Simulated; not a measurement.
What r²SCAN and CCSD(T) cost for SnSiH7S

SnSiH7S (SMILES [SiH3][SH+][SnH3]) has 10 atoms, and is taken here with a charge of +1 and with spin multiplicity 1. A run at the CCSD(T)/def2-SVP level (97 basis functions) needed 5.4 s, on 2 threads of an Arm Neoverse V1.

Neighbour distances include: Sn–S 2.61 Å, Si–S 2.25 Å, Sn–H 1.69 to 1.70 Å, S–H 1.36 Å. Single points, computed with an electronic-structure code. Settings: core potential. Each one ran with 2 threads of an Arm Neoverse V1.

Method   Basis                       Energy (hartree)  Correlation energy (hartree)  HOMO–LUMO gap (eV)  Wall time  Notes
PBE0     def2-TZVPD (208 functions)  −905.69430        –                             7.58                7.8 s      also forces
MP2      def2-TZVPP (232 functions)  −904.31788        −0.63363                      –                   5.1 s      14 frozen orbitals
CCSD(T)  def2-SVP (97 functions)     −903.85258        −0.42215                      –                   5.4 s      14 frozen orbitals

No ratio to PBE0/def2-TZVPD is drawn for MP2/def2-TZVPP or CCSD(T)/def2-SVP, since the runs differ in settings.

Another geometry was used too. Neighbour distances include: Sn–S 2.54 Å, Si–S 2.30 Å, Sn–H 1.66 to 1.67 Å, S–H 1.33 Å. Single point, computed with an electronic-structure code. Settings: def2-SVP (97 functions); no search from other starts; core potential. r²SCAN-D4 took 1.9 s on 2 threads of an Arm Neoverse V1. Result: energy −905.72371 hartree.

The CCSD(T)/def2-SVP run was launched with:
    dft run input.yaml --threads 2 --pin off --max-ram 4350MiB --events-out events.jsonl --progress --plain --runs-dir runs

Times are wall-clock times, each measured once on a host shared with other jobs, which makes it rough. The times of the program are those of a development build of December 2026. Unless noted, its times include a search for a lower state from other starts. Results belong to these settings; their convergence is not shown here.
